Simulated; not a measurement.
# Timings for CH4NaO: PBE, CCSD(T) and more

CH4NaO has 7 atoms, and is taken here with a charge of +1 and with spin multiplicity 1. A run at the CCSD(T)/def2-TZVPP level (150 basis functions) needed 17 s, on 2 threads of an Arm Neoverse V2. Every run below took under a minute.

Neighbour distances: Na–O 2.17 Å, C–O 1.21 Å, C–H 1.10 Å, H–H 0.75 Å. No bond of normal length joins CH2NaO and H2, which come within 2.48 Å. Single points, run with an electronic-structure code. Settings: def2-TZVPP (150 functions). Hardware for each run: 2 threads of an Arm Neoverse V2.

| Method | Energy (hartree) | Correlation energy (hartree) | HOMO–LUMO gap (eV) | Wall time | Notes |
| --- | --- | --- | --- | --- | --- |
| PBE-D4 | −277.59668 | – | – | 1.1 s |  |
| r²SCAN-D4 | −277.75836 | – | – | 2.2 s |  |
| B3LYP-D4 | −277.87681 | – | – | 1.4 s |  |
| PBE0-D4 | −277.61652 | – | 6.77 | 1.4 s |  |
| ωB97M-V | −277.78512 | – | – | 4.6 s |  |
| CCSD(T) | −277.39075 | −0.62242 | – | 17 s | 3 frozen orbitals |

With matching settings and hardware, r²SCAN-D4 took about 2.1 times as long as PBE-D4, ωB97M-V about 4.3 times and CCSD(T) about 16 times.

The CCSD(T) run was launched with `dft run in.yaml --threads 2 --pin off --events-out ev --progress --plain --max-ram 4352MiB`.

Times are wall-clock times, each measured once on a host shared with other jobs, which makes it rough. The program was a development build of December 2026, and later builds may differ in speed. Unless noted, its times include a search for a lower state from other starts. Results belong to these settings; their convergence is not shown here.
